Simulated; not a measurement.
# C3H8BF: results and run times by method

C3H8BF (SMILES CBC(C)F) has 13 atoms, and is taken here as neutral and with spin multiplicity 1. A run at the CCSD(T)/def2-TZVPP level (267 basis functions) finished in 2.9 min, on 4 threads of an Arm Neoverse V2. Every run below took under five minutes.

Neighbour distances include: C–F 1.40 Å, C–C 1.52 Å, B–C 1.55 to 1.57 Å, C–H 1.09 to 1.10 Å. Single points, run with an electronic-structure code. Hardware for each run: 4 threads of an Arm Neoverse V2.

| Method | Basis | Energy (hartree) | Correlation energy (hartree) | HOMO–LUMO gap (eV) | Dipole (D) | Wall time | Notes |
| --- | --- | --- | --- | --- | --- | --- | --- |
| PBE-D4 | def2-TZVPP (267 functions) | −243.60910 | – | 4.76 | 1.27 | 2.0 s | also forces |
| r²SCAN-D4 | def2-TZVPP (267 functions) | −243.78024 | – | 5.47 | 1.35 | 3.7 s | also forces |
| B3LYP-D4 | def2-TZVPP (267 functions) | −243.94264 | – | 6.87 | 1.43 | 3.5 s | also forces |
| PBE0-D4 | def2-TZVPP (267 functions) | −243.63911 | – | 7.30 | – | 2.2 s |  |
| ωB97X-V | def2-TZVPP (267 functions) | −243.84349 | – | 11.96 | – | 6.0 s |  |
| B2PLYP | def2-TZVPP (267 functions) | −243.71743 | – | – | – | 4.5 s | 5 frozen orbitals |
| MP2 | def2-QZVPP (525 functions) | −243.42239 | −0.93590 | – | – | 22 s | 5 frozen orbitals |
| CCSD(T) | def2-TZVPP (267 functions) | −243.42830 | −0.95293 | – | – | 2.9 min | 5 frozen orbitals |

With matching settings and hardware, r²SCAN-D4/def2-TZVPP took about 1.8 times as long as PBE-D4/def2-TZVPP, and B3LYP-D4/def2-TZVPP about 1.7 times. No ratio to PBE-D4/def2-TZVPP is drawn for the other higher levels, since the runs differ in settings.

The CCSD(T)/def2-TZVPP run was launched with `dft run in.yaml --threads 4 --pin off --events-out ev --progress --plain --max-ram 10444MiB`.

Times are wall-clock times, each measured once on a shared host, where other jobs can slow it. The times of the program are those of a development build of December 2026. Unless noted, its times include a search for a lower state from other starts. The results hold for the settings shown, and need not be converged.
